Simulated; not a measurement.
# C12H10N2O2Ta: results and run times by method

C12H10N2O2Ta has 27 atoms, and is taken here as neutral and with spin multiplicity 2. A run at the RPA@PBE/def2-SVP level (306 basis functions) finished in 10 s, on one NVIDIA H100 GPU and 2 threads of an AMD EPYC 7R13 (Zen 3), building on an earlier run.

Neighbour distances include: Ta–N 2.05 Å, Ta–C 2.39 to 2.50 Å, C–O 1.19 Å, C–N 1.21 Å. Single points, run with an electronic-structure code. Settings: unrestricted; core potential. Each run used one NVIDIA H100 GPU and 2 threads of an AMD EPYC 7R13 (Zen 3).

| Method | Basis | Energy (hartree) | Correlation energy (hartree) | Wall time | Notes |
| --- | --- | --- | --- | --- | --- |
| PBE-D4 | def2-SVP (306 functions) | −779.08755 | – | 7.0 s | no search from other starts; started from an earlier run |
| r²SCAN-D4 | def2-TZVP (596 functions) | −780.34280 | – | 12 s | no search from other starts; density fitting; started from an earlier run |
| B3LYP | def2-mTZVP (380 functions) | −780.60812 | – | 9.1 s | no search from other starts |
| PBE0-D4 | def2-SVP (306 functions) | −779.06525 | – | 10 s | no search from other starts; started from an earlier run |
| ωB97M-V | def2-TZVP (596 functions) | −780.36497 | – | 14 s | no search from other starts; density fitting; started from an earlier run |
| B2PLYP | def2-SVP (306 functions) | −778.98456 | – | 52 s | 16 frozen orbitals; also forces |
| MP2 | def2-SVP (306 functions) | −777.38335 | −2.58234 | 9.0 s | 16 frozen orbitals; no search from other starts; started from an earlier run |
| RPA@PBE | def2-SVP (306 functions) | −778.49234 | −3.86141 | 10 s | 16 frozen orbitals; no search from other starts; started from an earlier run |

No ratio to PBE-D4/def2-SVP is drawn for the higher levels, because of different settings or a start from an earlier run. A busy host probably lengthened the runs of B3LYP/def2-mTZVP, PBE0-D4/def2-SVP and MP2/def2-SVP.

The RPA@PBE/def2-SVP run was launched with `dft run in.yaml --threads 2 --pin off --events-out ev --progress --plain --max-ram 22528MiB --backend cuda --devices 0, --max-vram 18GiB`.

Each time is the wall time of a single run on a shared host, where other jobs can slow it. Other jobs may have used the GPU too. The program was a development build of December 2026, and later builds may differ in speed. Unless noted, its times include a search for a lower state from other starts. The results hold for the settings shown, and need not be converged.
